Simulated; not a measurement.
[The picture that belongs here is missing.]

The picture shows: ScAu. Electron localisation function on the (011) plane of the conventional cell.

Space group Pm-3m; computed pressure about −2 GPa in this cell.

Computed with DFT r2SCAN, scalar-relativistic, plane waves, PAW.

Describe what can be read from this map.

The plane passes through Sc and Au nuclei. Sc–Au (2.95 Å): the ELF is about 0.30 at the midpoint. The features right at Sc and Au lie inside the PAW spheres, where the map follows smoothed semicore, d or f orbitals and isn't to be read closely.

How much charge does the calculation move between the atoms?

Electrons move from Sc towards Au. Bader charges: Sc +1.66 and Au −1.66 e.

Timing: the r2SCAN single point behind this (2 atoms in its input) took 33 s on one thread (processor not recorded). The program was a development build.
